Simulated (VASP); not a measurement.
# Li3ZnCPO7: results and run times by method

The system is a periodic cell of composition Li3ZnCPO7. A run at the r²SCAN level (26 atoms, 4×3×3 k mesh) finished in 7.7 min in VASP, on one NVIDIA H100 GPU and 1 MPI rank on an AMD EPYC 7R13 (Zen 3).

Cell: 26 atoms, space group P2_1/m, edges of 4.931, 6.451 and 8.474 Å, angles of 90°, 92.4° and 90°, 10.36 Å³ per atom. Single points with forces, stress and field gradients, run with VASP 6.6.1. Settings: a 4×3×3 k mesh; no spin polarisation.

| Method | Basis | Gap (eV) | Pressure (GPa) | Largest force (eV/Å) | Wall time | Hardware |
| --- | --- | --- | --- | --- | --- | --- |
| PBE | PAW (C, Li_sv, O, P, Zn), 650 eV | 4.37 | −0.3 | 0.260 | 14 min | 1 MPI rank, Intel Xeon Platinum 8375C (Ice Lake) |
| r²SCAN | PAW (C, Li_sv, O, P, Zn), 720 eV | 5.02 | −5.4 | 0.647 | 7.7 min | 1 × NVIDIA H100 + 1 MPI rank, AMD EPYC 7R13 (Zen 3) |

No cost ratio is given, since the runs differ in hardware and settings. The time of r²SCAN includes a first step with PBE, which took 2.8 min. A busy host probably lengthened the run of r²SCAN.

Each step of the r²SCAN run was launched with `mpirun -np 1 vasp_std > vasp.out`.

Each time is the wall time of a single run on a host shared with other jobs, which makes it rough. Other jobs may have used the GPU too. Gaps are read on the k mesh, which can miss the band edges. Results belong to these settings; their convergence is not shown here.
